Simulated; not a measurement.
# How long does B3LYP take for TiMo?

The system is a crystal of composition TiMo. A run at the B3LYP level (2 atoms, 4×4×4 k mesh) took 14 s, on one NVIDIA H100 GPU and 2 threads of an AMD EPYC 7R13 (Zen 3). Every run below took under a minute.

Cell: 2 atoms, space group Pm-3m, edges of 3.165 Å, angles of 90°, 15.85 Å³ per atom. Single points with forces and stress, run with an electronic-structure code. Settings: no spin polarisation.

| Method | Basis | k mesh | Gap (eV) | Pressure (GPa) | Wall time | Hardware | Notes |
| --- | --- | --- | --- | --- | --- | --- | --- |
| PBE | PAW, 420 eV | 8×8×8 | none | −0.1 | 0.96 s | 1 thread, Intel Xeon at 2.3 GHz |  |
| r²SCAN | PAW, 500 eV | 18×18×18 | none | −2.0 | 35 s | 1 thread, Intel Xeon at 2.7 GHz | also bands on a path, DOS, Bader charges, populations and fields on a grid |
| HF | PAW, 420 eV | 4×4×4 | none | 1.4 | 24 s | 1 × NVIDIA H100 + 2 threads, AMD EPYC 7R13 (Zen 3) |  |
| B3LYP | PAW, 420 eV | 4×4×4 | none | 2.0 | 14 s | 1 × NVIDIA H100 + 2 threads, AMD EPYC 7R13 (Zen 3) |  |
| PBE0 | PAW, 420 eV | 4×4×4 | none | −5.5 | 32 s | 1 × NVIDIA H100 + 2 threads, AMD EPYC 7R13 (Zen 3) |  |
| PBEsol0 | PAW, 420 eV | 4×4×4 | none | −10.1 | 46 s | 1 × NVIDIA H100 + 2 threads, AMD EPYC 7R13 (Zen 3) |  |

No ratio to PBE is drawn for the higher levels, since the runs differ in hardware and settings.

The starting cell is the same as above. Relaxations of cell and atoms, run with an electronic-structure code. Settings: plane waves to 420 eV with PAW; no spin polarisation.

| Method | k mesh | Relaxed volume (Å³/atom) | Gap (eV) | Wall time | Hardware |
| --- | --- | --- | --- | --- | --- |
| PBE | 18×18×18 | 15.93 | none | 32 s | 1 thread, Arm Neoverse V1 |
| B3LYP | 4×4×4 | 16.02 | none | 48 s | 1 × NVIDIA H100 + 2 threads, AMD EPYC 7R13 (Zen 3) |

No ratio is drawn from the two times, since the runs differ in hardware and settings.

The r²SCAN run was launched with `dft run input.yaml --threads 1 --pin off --max-ram 2560MiB --backend cpu --events-out ev --progress --plain --runs-dir out`.

Times are wall-clock times, each measured once on a shared host, where other jobs can slow it. Other jobs may have used the GPU too. The program was a development build of December 2026, and later builds may differ in speed. The 4×4×4 mesh is coarse, and a denser one would cost more. Results belong to these settings; their convergence is not shown here.
